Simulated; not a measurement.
Timings for C4H8BCl: r²SCAN, CCSD(T) and more

C4H8BCl (SMILES ClB1CCCC1) has 14 atoms, and is taken here as neutral and with spin multiplicity 1. A run at the CCSD(T)/def2-SVP level (128 basis functions) needed 29 s, on 2 threads of an Intel Xeon at 2.7 GHz. Every run below took under a minute.

Neighbour distances: B–Cl 1.77 Å, C–C 1.54 to 1.55 Å, B–C 1.58 Å, C–H 1.11 to 1.12 Å. Single points, computed with an electronic-structure code. Each run used 2 threads of an Intel Xeon at 2.7 GHz.

Method   Basis                       Energy (hartree)  Correlation energy (hartree)  HOMO–LUMO gap (eV)  Dipole (D)  Wall time  Notes
PBE0     def2-SVPD (191 functions)   −641.71141        –                             7.13                1.60        11 s       also forces
MP2      def2-TZVPP (309 functions)  −641.41145        −0.96880                      –                   –           20 s       10 frozen orbitals
CCSD(T)  def2-SVP (128 functions)    −640.96392        −0.86825                      –                   –           29 s       10 frozen orbitals

No ratio to PBE0/def2-SVPD is drawn for MP2/def2-TZVPP or CCSD(T)/def2-SVP, since the runs differ in settings.

Another geometry was used too. Neighbour distances: B–Cl 1.70 Å, C–C 1.53 to 1.54 Å, B–C 1.58 to 1.59 Å, C–H 1.09 Å. Single point, computed with an electronic-structure code. Settings: def2-SVP (128 functions); no search from other starts. r²SCAN-D4 took 3.3 s on 2 threads of an Intel Xeon at 2.7 GHz. Result: energy −641.92378 hartree.

The CCSD(T)/def2-SVP run was launched with:
    dft run input.yaml --threads 2 --pin off --max-ram 4350MiB --events-out events.jsonl --progress --plain --runs-dir runs

Times are wall-clock times, each measured once on a shared host, where other jobs can slow it. The program was a development build of December 2026, and later builds may differ in speed. Unless noted, its times include a search for a lower state from other starts. Results belong to these settings; their convergence is not shown here.
